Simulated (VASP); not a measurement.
The cost of calculations on In3Ga3N6

The system is an interface cell of composition In3Ga3N6. A run at the PBE0 level (12 atoms, 1×1×1 shifted k mesh) took 85 s in VASP, with 1 MPI rank on an Intel Xeon (Emerald Rapids). Every run below took under five minutes.

Cell: 12 atoms, edges of 3.526, 4.987 and 9.672 Å, angles of 90°. Single points with forces and stress, run with VASP 6.6.1. Settings: plane waves to 520 eV with PAW (Ga_d, In_d, N); no spin polarisation. Each one ran with 1 MPI rank on an Intel Xeon (Emerald Rapids).

Method  k mesh         Largest force (eV/Å)  Wall time  Notes
PBEsol  1×1×1          4.322                 28 s
PBE0    1×1×1 shifted  6.683                 85 s       PRECFOCK = Fast

No ratio is drawn from the two times, since the runs differ in settings. The forces show that the atoms are well away from equilibrium. The time of PBE0 includes a first step with PBE, which took 22 s.

Each step of the PBE0 run was launched with:
    mpirun -np 1 vasp_std > vasp.out

Times are wall-clock times, each measured once on a host shared with other jobs, which makes it rough. The 1×1×1 mesh is coarse, and a denser one would cost more. Results belong to these settings; their convergence is not shown here.
